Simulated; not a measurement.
CHCl3Mo: results and run times by method

CHCl3Mo has 6 atoms, and is taken here as neutral and with spin multiplicity 3, which need not be its ground state. A run at the RPA@HF/def2-SVPD level (143 basis functions) needed 41 s, on 4 threads of an Arm Neoverse V2. Every run below took under a minute.

Neighbour distances: Mo–Cl 2.26 Å, Mo–C 1.70 Å, C–H 1.09 Å. Single points, run with an electronic-structure code. Settings: unrestricted; core potential. Hardware for each run: 4 threads of an Arm Neoverse V2.

Method     Basis                      Energy (hartree)  Correlation energy (hartree)  Wall time  Notes
PBE-D4     def2-TZVP (188 functions)  −1487.04352       –                             9.0 s      no search from other starts; started from an earlier run
r²SCAN-D4  def2-TZVP (188 functions)  −1487.54295       –                             23 s       no search from other starts; started from an earlier run
PBE0-D4    def2-TZVP (188 functions)  −1487.09543       –                             15 s       no search from other starts
RPA@HF     def2-SVPD (143 functions)  −1484.98118       −0.95998                      41 s       16 frozen orbitals

No ratio to PBE-D4/def2-TZVP is drawn for r²SCAN-D4/def2-TZVP, PBE0-D4/def2-TZVP or RPA@HF/def2-SVPD, because of different settings or a start from an earlier run. ⟨S²⟩ of the unrestricted determinant reaches 2.31, against 2.00 for a pure spin state.

The RPA@HF/def2-SVPD run was launched with:
    dft run in.yaml --threads 4 --pin off --events-out ev --progress --plain --max-ram 3916MiB

Times are wall-clock times, each measured once on a host shared with other jobs, which makes it rough. The times of the program are those of a development build of December 2026. Unless noted, its times include a search for a lower state from other starts. The results hold for the settings shown, and need not be converged.
